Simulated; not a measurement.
# What PBE and CCSD(T) cost for CdH2SO

CdH2SO has 5 atoms, and is taken here as neutral and with spin multiplicity 1. A run at the CCSD(T)/def2-TZVPP level (157 basis functions) finished in 68 s, on 2 threads of an Arm Neoverse V2. Every run below took under five minutes.

Neighbour distances include: Cd–S 3.00 Å, Cd–O 2.01 Å, S–O 1.64 Å, Cd–H 1.64 Å. Single points, computed with an electronic-structure code. Settings: def2-TZVPP (157 functions); core potential. Hardware for each run: 2 threads of an Arm Neoverse V2.
- PBE-D4: 1.6 s; energy −642.15504 hartree
- r²SCAN-D4: 3.6 s; energy −642.39028 hartree
- B3LYP-D4: 2.4 s; energy −642.47758 hartree
- PBE0-D4: 2.2 s; energy −642.16916 hartree, HOMO–LUMO gap 4.84 eV
- ωB97M-V: 7.5 s; energy −642.28458 hartree
- CCSD(T) (6 frozen orbitals): 68 s; energy −641.59007 hartree, correlation energy −1.16662 hartree

With matching settings and hardware, r²SCAN-D4 took about 2.3 times as long as PBE-D4, ωB97M-V about 4.8 times and CCSD(T) about 44 times.

The CCSD(T) run was launched with `dft run in.yaml --threads 2 --pin off --events-out ev --progress --plain --max-ram 4352MiB`.

Times are wall-clock times, each measured once on a host shared with other jobs, which makes it rough. The program was a development build of December 2026, and later builds may differ in speed. Unless noted, its times include a search for a lower state from other starts. Results belong to these settings; their convergence is not shown here.
